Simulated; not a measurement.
# The cost of calculations on Pt3Zn

The system is a crystal of composition Pt3Zn. A run at the r²SCAN level (4 atoms, 12×12×6 k mesh) took 23 s, on 1 thread of an Intel Xeon Platinum 8488C (Sapphire Rapids).

Cell: 4 atoms, space group P4/mmm, edges of 2.790, 2.790 and 7.775 Å, angles of 90°, 15.13 Å³ per atom. Single points with forces and stress, computed with an electronic-structure code. Settings: a 12×12×6 k mesh; no spin polarisation. Each run used 1 thread of an Intel Xeon Platinum 8488C (Sapphire Rapids).
- PBE (plane waves to 420 eV with PAW; also bands on a path, DOS, Bader charges and populations): 46 s; no gap, pressure 0.0 GPa, largest force 0.005 eV/Å
- r²SCAN (plane waves to 500 eV with PAW): 23 s; no gap, pressure −5.7 GPa, largest force 0.074 eV/Å

No ratio is drawn from the two times, since the runs differ in settings.

The r²SCAN run was launched with `dft run input.yaml --threads 1 --pin off --max-ram 2560MiB --backend cpu --events-out ev --progress --plain --runs-dir out`.

Times are wall-clock times, each measured once on a shared host, where other jobs can slow it. The times of the program are those of a development build of December 2026. The results hold for the settings shown, and need not be converged.
